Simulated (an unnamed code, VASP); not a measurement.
# K32Cl31 at 2 levels of theory: results, times and hardware

The system is a supercell of composition K32Cl31. A run at the HSE06 level (63 atoms, 1×1×1 shifted k mesh) finished in 42 s in the unnamed code, on one NVIDIA GB200 GPU and 8 threads of an Arm Neoverse V2.

Cell: 63 atoms, edges of 12.487 Å, angles of 90°, 30.91 Å³ per atom. Single point with forces, populations and analysis of states, computed with the unnamed code. Settings: plane waves to 420 eV with PAW; a 1×1×1 shifted k mesh; spin-polarised; symmetry off. HSE06 took 42 s on one NVIDIA GB200 GPU and 8 threads of an Arm Neoverse V2. Result: largest force 0.055 eV/Å.

At one k point in this cell, the results of HSE06 may be off.

Another structure of this composition: 63 atoms, edges of 12.586 Å, angles of 90°, 31.65 Å³ per atom. Single point with forces, stress and populations, computed with VASP 6.6.1. Settings: plane waves to 400 eV with PAW (Cl, K_sv); a 1×1×1 k mesh; spin-polarised; total moment held; PBE. Result: pressure 0.9 GPa, net moment 1.00 μB.

The HSE06 run was launched with `dft run in.yaml --threads 8 --pin off --max-ram 118750MiB --runs-dir r --events-out ev --progress --plain --backend cuda --devices 0, --max-vram 170GiB`.

Times are wall-clock times, each measured once on a host shared with other jobs, which makes it rough. Other jobs may have used the GPU too. The unnamed code was a development build of December 2026, and later builds may differ in speed. With spin, its times can include a search for a lower state. Results belong to these settings; their convergence is not shown here.
